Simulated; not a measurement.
# C2H2FGaS: results and run times by method

C2H2FGaS (SMILES C#[C][Ga]([F])[SH]) has 7 atoms, and is taken here as neutral and with spin multiplicity 1. A run at the CCSD(T)/def2-SVP level (102 basis functions) finished in 20 s, on 1 thread of an Intel Xeon Platinum 8259CL (Cascade Lake). Every run below took under a minute.

Neighbour distances include: Ga–S 2.20 Å, Ga–F 1.76 Å, Ga–C 1.89 Å, C–C 1.21 Å. Single points, computed with an electronic-structure code. Each one ran with 1 thread of an Intel Xeon Platinum 8259CL (Cascade Lake).
- PBE0 (def2-TZVPD, 232 functions; also forces): 23 s; energy −2499.82947 hartree, HOMO–LUMO gap 6.44 eV, dipole 1.74 D
- MP2 (def2-TZVPP, 211 functions; 17 frozen orbitals): 12 s; energy −2498.18281 hartree, correlation energy −0.94138 hartree
- CCSD(T) (def2-SVP, 102 functions; 17 frozen orbitals): 20 s; energy −2497.45130 hartree, correlation energy −0.81253 hartree

No ratio to PBE0/def2-TZVPD is drawn for MP2/def2-TZVPP or CCSD(T)/def2-SVP, since the runs differ in settings.

Another geometry was used too. Neighbour distances include: Ga–S 2.22 Å, Ga–F 1.76 Å, Ga–C 1.96 Å, C–C 1.21 Å. Single point, computed with an electronic-structure code. Settings: def2-SVP (102 functions); no search from other starts. r²SCAN-D4 took 4.5 s on 1 thread of an Intel Xeon Platinum 8259CL (Cascade Lake). Result: energy −2499.69024 hartree, HOMO–LUMO gap 5.04 eV.

The CCSD(T)/def2-SVP run was launched with `dft run input.yaml --threads 1 --pin off --max-ram 2610MiB --events-out events.jsonl --progress --plain --runs-dir runs`.

Times are wall-clock times, each measured once on a shared host, where other jobs can slow it. The times of the program are those of a development build of December 2026. Unless noted, its times include a search for a lower state from other starts. Results belong to these settings; their convergence is not shown here.
